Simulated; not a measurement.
# Timings for Al2H5S: PBE, CCSD(T) and more

Al2H5S has 8 atoms, and is taken here with a charge of +1 and with spin multiplicity 1. A run at the CCSD(T)/def2-TZVPP level (196 basis functions) needed 9.5 s, on 2 threads of an AMD EPYC 9R45 (Zen 5).

Neighbour distances include: Al–S 2.70 Å, Al–Al 2.88 Å, S–H 1.35 Å, Al–H 1.60 Å. No bond of normal length joins Al2H3S and H2, which come within 2.30 Å. Single points, computed with an electronic-structure code. Settings: def2-TZVPP (196 functions). Each run used 2 threads of an AMD EPYC 9R45 (Zen 5).

| Method | Energy (hartree) | Correlation energy (hartree) | HOMO–LUMO gap (eV) | Wall time | Notes |
| --- | --- | --- | --- | --- | --- |
| PBE-D4 | −885.32423 | – | – | 0.75 s |  |
| r²SCAN-D4 | −885.67347 | – | – | 1.4 s |  |
| B3LYP-D4 | −885.85041 | – | – | 1.1 s |  |
| PBE0-D4 | −885.39893 | – | 3.69 | 1.1 s |  |
| ωB97M-V | −885.69700 | – | – | 3.1 s |  |
| CCSD(T) | −884.41376 | −0.41063 | – | 9.5 s | 15 frozen orbitals |

At the same numerical settings on the same kind of machine, ωB97M-V took about 2.3 times as long as r²SCAN-D4, and CCSD(T) about 7.0 times.

The CCSD(T) run was launched with `dft run in.yaml --threads 2 --pin off --events-out ev --progress --plain --max-ram 4352MiB`.

Times are wall-clock times, each measured once on a host shared with other jobs, which makes it rough. The times of the program are those of a development build of December 2026. Unless noted, its times include a search for a lower state from other starts. The results hold for the settings shown, and need not be converged.
